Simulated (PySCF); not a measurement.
# What BP86 and B3LYP cost for CHF3

CHF3 has 5 atoms, and is taken here as neutral and with spin multiplicity 1. A run at the B3LYP-D3(BJ)/ma-def2-TZVP level (146 basis functions) finished in 1.7 s in PySCF, on 1 thread of an Intel Xeon Platinum 8581C (Emerald Rapids). Every run below took under ten seconds.

Neighbour distances: C–F 1.27 Å. No bond of normal length joins CF3 and H, which come within 1.38 Å. Single points, computed with PySCF 2.14.0 (with in-house routines). Settings: density fitting.
- BP86-D3(BJ) (def2-TZVP, 130 functions): 5.5 s on 1 thread of an Arm Neoverse N1; energy −338.32465 hartree, HOMO–LUMO gap 7.01 eV, dipole 0.38 D
- M06-L (ma-def2-TZVP, 146 functions): 5.3 s on 1 thread of an Intel Xeon Platinum 8581C (Emerald Rapids); energy −338.26989 hartree, HOMO–LUMO gap 7.06 eV, dipole 0.41 D
- TPSS-D3(BJ) (ma-def2-TZVP, 146 functions): 5.7 s on 1 thread of an Intel Xeon Platinum 8581C (Emerald Rapids); energy −338.35148 hartree, HOMO–LUMO gap 6.76 eV, dipole 0.30 D
- B3LYP-D3(BJ) (ma-def2-TZVP, 146 functions): 1.7 s on 1 thread of an Intel Xeon Platinum 8581C (Emerald Rapids); energy −338.32877 hartree, HOMO–LUMO gap 8.19 eV, dipole 0.23 D
- PBE0-D3(BJ) (ma-def2-TZVP, 146 functions): 1.7 s on 1 thread of an Intel Xeon Platinum 8581C (Emerald Rapids); energy −338.00137 hartree, HOMO–LUMO gap 8.68 eV, dipole 0.23 D
- TPSSh-D3(BJ) (ma-def2-TZVP, 146 functions): 4.9 s on 1 thread of an Intel Xeon Platinum 8581C (Emerald Rapids); energy −338.31685 hartree, HOMO–LUMO gap 7.64 eV, dipole 0.27 D

At the same numerical settings on the same kind of machine, TPSSh-D3(BJ)/ma-def2-TZVP took about as long as M06-L/ma-def2-TZVP. No ratio to M06-L/ma-def2-TZVP is drawn for B3LYP-D3(BJ)/ma-def2-TZVP or PBE0-D3(BJ)/ma-def2-TZVP, since the runs differ in settings.

Each time is the wall time of a single run on a host shared with other jobs, which makes it rough. The results hold for the settings shown, and need not be converged.
